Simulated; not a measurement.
# What PBE and CCSD(T) cost for C3H9Al

C3H9Al has 13 atoms, and is taken here as neutral and with spin multiplicity 1. A run at the CCSD(T)/def2-TZVPP level (261 basis functions) took 75 s, on 4 threads of an Intel Xeon 6975P-C (Granite Rapids), building on an earlier run. Every run below took under five minutes.

Neighbour distances: Al–C 1.98 Å, C–C 1.54 Å, Al–H 1.60 Å, C–H 1.10 to 1.11 Å. Single points, computed with an electronic-structure code. Settings: no search from other starts; started from an earlier run. Each run used 4 threads of an Intel Xeon 6975P-C (Granite Rapids).

| Method | Basis | Energy (hartree) | Correlation energy (hartree) | HOMO–LUMO gap (eV) | Dipole (D) | Wall time | Notes |
| --- | --- | --- | --- | --- | --- | --- | --- |
| PBE-D4 | def2-TZVP (184 functions) | −361.87798 | – | 3.84 | 0.72 | 0.95 s | also forces |
| revPBE-D4 | def2-TZVP (184 functions) | −362.12349 | – | 3.92 | – | 0.80 s |  |
| r²SCAN-D4 | def2-TZVP (184 functions) | −362.08190 | – | 4.41 | – | 1.3 s |  |
| HF | def2-TZVP (184 functions) | −360.78648 | – | 11.38 | – | 0.50 s |  |
| B3LYP-D4 | def2-TZVP (184 functions) | −362.23758 | – | 5.41 | – | 1.0 s |  |
| HSE06-D4 | def2-TZVP (184 functions) | −361.91257 | – | 5.05 | – | 1.1 s |  |
| PBE0-D4 | def2-TZVP (184 functions) | −361.92732 | – | 5.81 | – | 1.0 s |  |
| MP2 | def2-TZVP (184 functions) | −361.38087 | −0.59439 | – | – | 0.95 s | 8 frozen orbitals |
| RPA@PBE | def2-TZVP (184 functions) | −361.79266 | −1.04771 | – | – | 1.7 s | 8 frozen orbitals |
| CCSD(T) | def2-TZVPP (261 functions) | −361.48643 | −0.69737 | – | – | 75 s | 8 frozen orbitals |

No ratio to PBE-D4/def2-TZVP is drawn for the higher levels, since the runs differ in settings.

Neighbour distances at the start: Al–C 2.02 Å, C–C 1.54 Å, Al–H 1.55 Å, C–H 1.09 to 1.10 Å. Geometry optimisations, computed with an electronic-structure code. Settings: def2-SVP (105 functions); no search from other starts.

| Method | Energy (hartree) | HOMO–LUMO gap (eV) | Dipole (D) | Wall time | Hardware |
| --- | --- | --- | --- | --- | --- |
| r²SCAN-D4 | −361.86798 | 4.41 | 0.69 | 7.0 s | 4 threads, Intel Xeon 6975P-C (Granite Rapids) |
| B3LYP-D4 | −362.01795 | 5.42 | 0.65 | 23 s | 2 threads, Intel Xeon Platinum 8375C (Ice Lake) |

No cost ratio is given, since the runs differ in hardware.

The CCSD(T)/def2-TZVPP run was launched with `dft run in.yaml --threads 4 --pin off --events-out ev --progress --plain --max-ram 3916MiB`.

Times are wall-clock times, each measured once on a shared host, where other jobs can slow it. The times of the program are those of a development build of December 2026. The results hold for the settings shown, and need not be converged.
